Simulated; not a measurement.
Timings for C5H5NOS: r²SCAN, CCSD(T) and more

C5H5NOS (SMILES O=Cc1cccn1S) has 13 atoms, and is taken here as neutral and with spin multiplicity 1. A run at the CCSD(T)/def2-SVP level (141 basis functions) needed 59 s, on 2 threads of an Arm Neoverse V1.

Neighbour distances include: N–S 1.75 Å, C–O 1.23 Å, C–N 1.36 to 1.39 Å, C–C 1.40 to 1.44 Å. Single points, computed with an electronic-structure code. Each run used 2 threads of an Arm Neoverse V1.

Method   Basis                       Energy (hartree)  Correlation energy (hartree)  Wall time  Notes
MP2      def2-TZVPP (329 functions)  −720.57515        −1.40301                      20 s       12 frozen orbitals
CCSD(T)  def2-SVP (141 functions)    −719.89215        −1.22133                      59 s       12 frozen orbitals

No ratio is drawn from the two times, since the runs differ in settings.

Another geometry was used too. Neighbour distances include: N–S 1.71 Å, C–O 1.21 Å, C–N 1.36 to 1.38 Å, C–C 1.37 to 1.44 Å. Single point, run with an electronic-structure code. Settings: def2-SVP (141 functions); no search from other starts. r²SCAN-D4 took 3.9 s on 2 threads of an Arm Neoverse V1. Result: energy −721.10293 hartree, HOMO–LUMO gap 3.53 eV.

The CCSD(T)/def2-SVP run was launched with:
    dft run input.yaml --threads 2 --pin off --max-ram 5220MiB --events-out events.jsonl --progress --plain --runs-dir runs

Times are wall-clock times, each measured once on a shared host, where other jobs can slow it. The program was a development build of December 2026, and later builds may differ in speed. Unless noted, its times include a search for a lower state from other starts. The results hold for the settings shown, and need not be converged.
